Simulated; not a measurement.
# How long does HSE06 take for Ga36N36HF?

The system is a slab of composition Ga36N36HF. A run at the HSE06-D3(BJ) level (74 atoms, 1×1×1 k mesh) finished in 3.3 min, on 8 threads of an Intel Xeon Platinum 8259CL (Cascade Lake). Every run below took under five minutes.

Cell: 74 atoms, edges of 9.567, 10.370 and 21.944 Å, angles of 90°. Single points, run with an electronic-structure code. Settings: a 1×1×1 k mesh; no spin polarisation.

| Method | Basis | Gap (eV) | Largest force (eV/Å) | Wall time | Hardware | Notes |
| --- | --- | --- | --- | --- | --- | --- |
| PBE | PAW, 420 eV | 0.72 | 2.428 | 3.6 s | 1 × NVIDIA H100 + 4 threads, AMD EPYC 7R13 (Zen 3) | also forces |
| revPBE-D3(BJ) | PAW, 420 eV | 0.74 | 2.453 | 2.0 s | 1 × NVIDIA H100 + 4 threads, AMD EPYC 7R13 (Zen 3) | also forces |
| r²SCAN | PAW, 500 eV | 0.99 | 2.850 | 5.0 s | 1 × NVIDIA H100 + 4 threads, AMD EPYC 7R13 (Zen 3) | also forces |
| HSE06-D3(BJ) | PAW, 420 eV | 1.79 | – | 3.3 min | 8 threads, Intel Xeon Platinum 8259CL (Cascade Lake) |  |
| HSE06-D3(BJ) | PAW, 420 eV | 1.79 | – | 17 s | 1 × NVIDIA H100 + 4 threads, AMD EPYC 7R13 (Zen 3) |  |

No ratio to PBE is drawn for r²SCAN, HSE06-D3(BJ) (CPU) or HSE06-D3(BJ) (GPU), since the runs differ in hardware or settings. From PBE to HSE06-D3(BJ) (CPU) the gap goes from 0.72 to 1.79 eV. The forces show that the atoms are well away from equilibrium.

The HSE06-D3(BJ) (CPU) run was launched with `dft run input.yaml --threads 8 --pin off --max-ram 15360MiB --backend cpu --events-out ev --progress --plain --runs-dir out`.

Each time is the wall time of a single run on a host shared with other jobs, which makes it rough. Other jobs may have used the GPU too. The program was a development build of December 2026, and later builds may differ in speed. Gaps lie between the cell's highest filled and lowest empty level on the k mesh. Results belong to these settings; their convergence is not shown here.
